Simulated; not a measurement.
# The cost of calculations on Tl5

Tl5 has 5 atoms, and is taken here as neutral and with spin multiplicity 2. A run at the CCSD(T)/def2-SVP level (130 basis functions) finished in 3.2 min, on 4 threads of an Arm Neoverse V2, building on an earlier run.

Neighbour distances: Tl–Tl 2.89 to 3.07 Å. Single points, computed with an electronic-structure code. Settings: unrestricted; no search from other starts; core potential; started from an earlier run. Each one ran with 4 threads of an Arm Neoverse V2.

| Method | Basis | Energy (hartree) | Correlation energy (hartree) | Dipole (D) | Wall time | Notes |
| --- | --- | --- | --- | --- | --- | --- |
| PBE-D4 | def2-TZVP (250 functions) | −862.87380 | – | 0.95 | 26 s | also forces |
| B97M-V | def2-TZVP (250 functions) | −862.64659 | – | – | 2.1 min |  |
| r²SCAN-D4 | def2-TZVP (250 functions) | −863.06965 | – | – | 53 s |  |
| BHLYP-D4 | def2-TZVP (250 functions) | −862.04968 | – | – | 2.0 min |  |
| HSE06-D4 | def2-TZVP (250 functions) | −862.66954 | – | – | 89 s |  |
| PBE0-D4 | def2-TZVP (250 functions) | −862.66789 | – | – | 89 s |  |
| MP2 | def2-TZVP (250 functions) | −859.46740 | −1.84042 | – | 26 s | 20 frozen orbitals |
| CCSD(T) | def2-SVP (130 functions) | −858.04839 | −0.43316 | – | 3.2 min | 20 frozen orbitals |

No ratio to PBE-D4/def2-TZVP is drawn for the higher levels, since the runs differ in settings. ⟨S²⟩ of the unrestricted determinant reaches 1.87, against 0.75 for a pure spin state.

The CCSD(T)/def2-SVP run was launched with `dft run in.yaml --threads 4 --pin off --events-out ev --progress --plain --max-ram 4787MiB`.

Each time is the wall time of a single run on a shared host, where other jobs can slow it. The program was a development build of December 2026, and later builds may differ in speed. The results hold for the settings shown, and need not be converged.
